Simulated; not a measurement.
# How long does PBE0 take for C2H8Sn?

C2H8Sn has 11 atoms, and is taken here as neutral and with spin multiplicity 1. A geometry optimisation at the PBE0-D4/def2-SVP level (94 basis functions) finished in 65 s, on 2 threads of an Arm Neoverse V2. Every run below took under five minutes.

Neighbour distances at the start: Sn–C 2.21 Å, Sn–H 1.79 Å, C–H 1.10 to 1.11 Å. No bond of normal length joins CH4Sn and CH4, which come within 2.94 Å. Geometry optimisation, computed with an electronic-structure code. Settings: def2-SVP (94 functions); core potential. PBE0-D4 took 65 s on 2 threads of an Arm Neoverse V2. Result: energy −295.13075 hartree, dipole 0.89 D.

Neighbour distances at the start: Sn–C 2.22 Å, Sn–H 1.79 Å, C–H 1.10 to 1.11 Å. No bond of normal length joins CH4Sn and CH4, which come within 2.77 Å. Geometry optimisation, computed with an electronic-structure code. Settings: def2-SVP (94 functions); core potential. r²SCAN took 68 s on 2 threads of an Intel Xeon Platinum 8259CL (Cascade Lake). Result: energy −295.24590 hartree, dipole 1.03 D.

The PBE0-D4 run was launched with `dft run input.yaml --threads 2 --pin off --max-ram 3072MiB --backend cpu --events-out ev --progress --plain --runs-dir out`.

Times are wall-clock times, each measured once on a host shared with other jobs, which makes it rough. The times of the program are those of a development build of December 2026. Unless noted, its times include a search for a lower state from other starts. The results hold for the settings shown, and need not be converged.
